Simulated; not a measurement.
# Timings for C2H4FO: r²SCAN, BHLYP and more

C2H4FO (SMILES O[CH+]CF) has 8 atoms, and is taken here with a charge of +1 and with spin multiplicity 1. A geometry optimisation at the BHLYP-D4/def2-SVP level (76 basis functions) took 14 s, on 1 thread of an Intel Xeon 6975P-C (Granite Rapids). Every run below took under a minute.

Neighbour distances include: C–F 1.36 Å, C–O 1.24 Å, C–C 1.46 Å, O–H 0.99 Å. Single points, run with an electronic-structure code. Each one ran with 1 thread of an Arm Neoverse V2.

| Method | Basis | Energy (hartree) | Wall time | Notes |
| --- | --- | --- | --- | --- |
| r²SCAN-D4 | def2-SVP (76 functions) | −253.03105 | 1.3 s | no search from other starts |
| HF | STO-3G (24 functions) | −248.74955 | 0.10 s |  |

No cost ratio is given, since the runs differ in settings.

Neighbour distances at the start include: C–F 1.35 Å, C–O 1.27 Å, C–C 1.48 Å, O–H 0.99 Å. Geometry optimisation, computed with an electronic-structure code. Settings: def2-SVP (76 functions). BHLYP-D4 took 14 s on 1 thread of an Intel Xeon 6975P-C (Granite Rapids). Result: energy −253.02859 hartree.

The BHLYP-D4/def2-SVP run was launched with `dft run input.yaml --threads 1 --pin off --max-ram 2560MiB --backend cpu --events-out ev --progress --plain --runs-dir out`.

Times are wall-clock times, each measured once on a host shared with other jobs, which makes it rough. The program was a development build of December 2026, and later builds may differ in speed. Unless noted, its times include a search for a lower state from other starts. The results hold for the settings shown, and need not be converged.
